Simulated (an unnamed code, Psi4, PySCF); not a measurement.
# The cost of calculations on O3

O3 has 3 atoms, and is taken here as neutral and with spin multiplicity 1. A run at the CCSDT(Q)/cc-pVTZ level (90 basis functions) took 37 s in the unnamed code, on one NVIDIA H100 GPU and 5 threads of an AMD EPYC 7R13 (Zen 3). Every run below took under a minute.

Neighbour distances: O–O 1.30 Å. Single points, run with the unnamed code.

| Method | Basis | Energy (hartree) | Correlation energy (hartree) | Wall time | Hardware | Notes |
| --- | --- | --- | --- | --- | --- | --- |
| PBE | cc-pVQZ (165 functions) | −225.32974 | – | 3.6 s | 1 × NVIDIA H100 + 5 threads, AMD EPYC 7R13 (Zen 3) | unrestricted |
| B97M-V | cc-pVQZ (165 functions) | −225.45218 | – | 3.4 s | 1 × NVIDIA H100 + 5 threads, AMD EPYC 7R13 (Zen 3) | unrestricted |
| r²SCAN | cc-pVQZ (165 functions) | −225.42408 | – | 4.0 s | 1 × NVIDIA H100 + 5 threads, AMD EPYC 7R13 (Zen 3) | unrestricted |
| HF | cc-pVQZ (165 functions) | −224.44479 | – | 9.5 s | 1 thread, AMD EPYC 7R13 (Zen 3) | unrestricted |
| B3LYP | cc-pVQZ (165 functions) | −225.52081 | – | 3.1 s | 1 × NVIDIA H100 + 5 threads, AMD EPYC 7R13 (Zen 3) | unrestricted |
| PBE0 | cc-pVQZ (165 functions) | −225.28677 | – | 3.7 s | 1 × NVIDIA H100 + 5 threads, AMD EPYC 7R13 (Zen 3) | unrestricted |
| ωB97M-V | cc-pVQZ (165 functions) | −225.46049 | – | 5.5 s | 1 × NVIDIA H100 + 5 threads, AMD EPYC 7R13 (Zen 3) | unrestricted |
| B2PLYP | cc-pVQZ (165 functions) | −225.38845 | – | 3.4 s | 1 × NVIDIA H100 + 5 threads, AMD EPYC 7R13 (Zen 3) | 3 frozen orbitals; unrestricted |
| RPA@PBE | cc-pVQZ (165 functions) | −225.52577 | −1.23070 | 6.0 s | 1 × NVIDIA H100 + 5 threads, AMD EPYC 7R13 (Zen 3) | 3 frozen orbitals; unrestricted |
| CCSDT(Q) | cc-pVTZ (90 functions) | −225.14033 | −0.71341 | 37 s | 1 × NVIDIA H100 + 5 threads, AMD EPYC 7R13 (Zen 3) | 3 frozen orbitals; unrestricted |
| full CI | STO-3G (15 functions) | −221.56369 | – | 0.52 s | 1 thread, AMD EPYC 7R13 (Zen 3) | 3 frozen orbitals |

No ratio to PBE/cc-pVQZ is drawn for the higher levels, because of different hardware or settings or searches for a lower state. ⟨S²⟩ of the unrestricted determinant reaches 0.96, against 0.00 for a pure spin state. The T1 diagnostic reaches 0.093, so coupled cluster is less dependable here than usual.

Another geometry was used too. Neighbour distances: O–O 1.24 Å. Single points, computed with Psi4 1.11. Settings: def2-TZVPP (93 functions).

| Method | Energy (hartree) | Correlation energy (hartree) | HOMO–LUMO gap (eV) | Dipole (D) | Hardware | Notes |
| --- | --- | --- | --- | --- | --- | --- |
| PBE | −225.32124 | – | 1.93 | 0.65 | 1 thread, AMD EPYC 7R43 (Zen 3) | also forces |
| r²SCAN | −225.41665 | – | 2.29 | 0.67 | 1 thread, Intel Xeon Platinum 8259CL (Cascade Lake) | also forces |
| HF | −224.36281 | – | 12.60 | 0.85 | 1 thread, AMD EPYC 7R43 (Zen 3) | also forces |
| ωB97M-V | −225.45288 | – | 9.85 | 0.73 | 1 thread, AMD EPYC 7R43 (Zen 3) |  |
| B2PLYP | −225.38294 | – | – | – | 1 thread, AMD EPYC 7R43 (Zen 3) | 3 frozen orbitals; density fitting for correlation |
| MP2 | −225.12362 | −0.76081 | – | – | 1 thread, AMD EPYC 7R43 (Zen 3) | 3 frozen orbitals |
| MP3 | −225.08347 | −0.72066 | – | – | 1 thread, Intel Xeon Platinum 8259CL (Cascade Lake) | 3 frozen orbitals |
| CCSD(T) | −225.13938 | −0.77657 | – | – | 1 thread, AMD EPYC 7R43 (Zen 3) | 3 frozen orbitals |

MP2 gives 98 % of the correlation energy of CCSD(T).

Neighbour distances at the start: O–O 1.28 Å. Geometry optimisations, run with the unnamed code. Settings: aug-cc-pV(T+d)Z (138 functions).

| Method | Energy (hartree) | Correlation energy (hartree) | Dipole (D) | Wall time | Hardware | Notes |
| --- | --- | --- | --- | --- | --- | --- |
| PBE | −225.31725 | – | 0.62 | 3.1 s | 4 threads, Arm Neoverse V2 |  |
| r²SCAN | −225.41186 | – | 0.64 | 4.9 s | 4 threads, Arm Neoverse V2 |  |
| B3LYP | −225.50554 | – | 0.66 | 18 s | 4 threads, Arm Neoverse V1 |  |
| B2PLYP | −225.38450 | – | – | 13 s | 4 threads, Arm Neoverse V2 | 3 frozen orbitals |
| MP2 | −225.13936 | −0.79899 | – | 7.3 s | 4 threads, Arm Neoverse V2 | 3 frozen orbitals |

No ratio to PBE is drawn for the higher levels, because of different hardware or settings or possibly different numbers of steps.

Neighbour distances: O–O 1.24 Å. Single points, computed with PySCF 2.14.0. Settings: STO-6G (15 functions). Hardware for each run: 1 thread of an Arm Neoverse V1.

| Method | Energy (hartree) | Correlation energy (hartree) | HOMO–LUMO gap (eV) | Dipole (D) | Notes |
| --- | --- | --- | --- | --- | --- |
| PBE | −224.27923 | – | 1.38 | 0.35 |  |
| r²SCAN | −224.42730 | – | 1.71 | 0.38 |  |
| PBE0 | −224.27278 | – | 4.39 | 0.38 |  |
| B2PLYP | −224.20063 | – | – | – | 3 frozen orbitals |
| MP2 | −223.62069 | −0.21185 | – | – | 3 frozen orbitals |
| CISD | −223.62183 | −0.21299 | – | – | 3 frozen orbitals |
| CCSD(T) | −223.65341 | −0.24457 | – | – | 3 frozen orbitals |
| CCSDTQ | −223.65685 | −0.24801 | – | – | 3 frozen orbitals |

No ratio to PBE is drawn for the higher levels, because of a very short run. CCSDTQ lies 3.44 millihartree below CCSD(T).

The CCSDT(Q)/cc-pVTZ run was launched with `dft run in.yaml --threads 5 --pin off --events-out ev --progress --plain --max-ram 130560MiB --backend cuda --devices 0, --max-vram 75GiB`.

Times are wall-clock times, each measured once on a shared host, where other jobs can slow it. The times of the unnamed code are those of a development build of December 2026. Unless noted, its times include a search for a lower state from other starts. Results belong to these settings; their convergence is not shown here.
